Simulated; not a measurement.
How long does r²SCAN take for LiFeBr4?

The system is a crystal of composition LiFeBr4. A run at the r²SCAN level (6 atoms, 6×6×6 k mesh) needed 1.9 min, on 1 thread of an Arm Neoverse V2. Every run below took under five minutes.

Cell: 6 atoms, space group P-43m, edges of 5.761 Å, angles of 90°, 31.87 Å³ per atom. Single points with forces, stress and populations, run with an electronic-structure code. Settings: a 6×6×6 k mesh; spin-polarised. Hardware for each run: 1 thread of an Arm Neoverse V2.

Method  Basis        Gap (eV)  Pressure (GPa)  Largest force (eV/Å)  Net moment (μB)  Wall time  Notes
PBE     PAW, 420 eV  0.96      0.0             0.004                 5.00             3.6 min    also bands on a path, DOS and Bader charges
r²SCAN  PAW, 500 eV  1.58      −0.7            0.063                 5.00             1.9 min

No ratio is drawn from the two times, since the runs differ in settings.

The r²SCAN run was launched with:
    dft run input.yaml --threads 1 --pin off --max-ram 2560MiB --backend cpu --events-out ev --progress --plain --runs-dir out

Each time is the wall time of a single run on a host shared with other jobs, which makes it rough. The times of the program are those of a development build of December 2026. With spin, its times can include a search for a lower state. Gaps are read on the k mesh, which can miss the band edges. Some runs may not have reached the lowest state. The results hold for the settings shown, and need not be converged.
